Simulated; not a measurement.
# GeSi2H3S at 2 levels of theory: results, times and hardware

GeSi2H3S (SMILES [SiH]1=[S+][SiH]=[GeH]1) has 7 atoms, and is taken here with a charge of +1 and with spin multiplicity 1. A run at the r²SCAN-D4/def2-SVP level (101 basis functions) finished in 1.1 s, on 2 threads of an Intel Xeon 6975P-C (Granite Rapids). Every run below took under ten seconds.

Neighbour distances: Ge–Si 2.55 Å, Si–S 2.17 Å, Ge–H 1.61 Å, Si–H 1.47 Å. Single points, computed with an electronic-structure code. Each run used 2 threads of an Intel Xeon 6975P-C (Granite Rapids).

| Method | Basis | Energy (hartree) | HOMO–LUMO gap (eV) | Wall time | Notes |
| --- | --- | --- | --- | --- | --- |
| r²SCAN-D4 | def2-SVP (101 functions) | −3055.04088 | 1.88 | 1.1 s | no search from other starts |
| HF | STO-3G (48 functions) | −3017.68157 | – | 0.28 s |  |

No cost ratio is given, since the runs differ in settings.

The r²SCAN-D4/def2-SVP run was launched with `dft run input.yaml --threads 2 --pin off --max-ram 4350MiB --events-out events.jsonl --progress --plain --runs-dir runs`.

Times are wall-clock times, each measured once on a host shared with other jobs, which makes it rough. The program was a development build of December 2026, and later builds may differ in speed. Unless noted, its times include a search for a lower state from other starts. The results hold for the settings shown, and need not be converged.
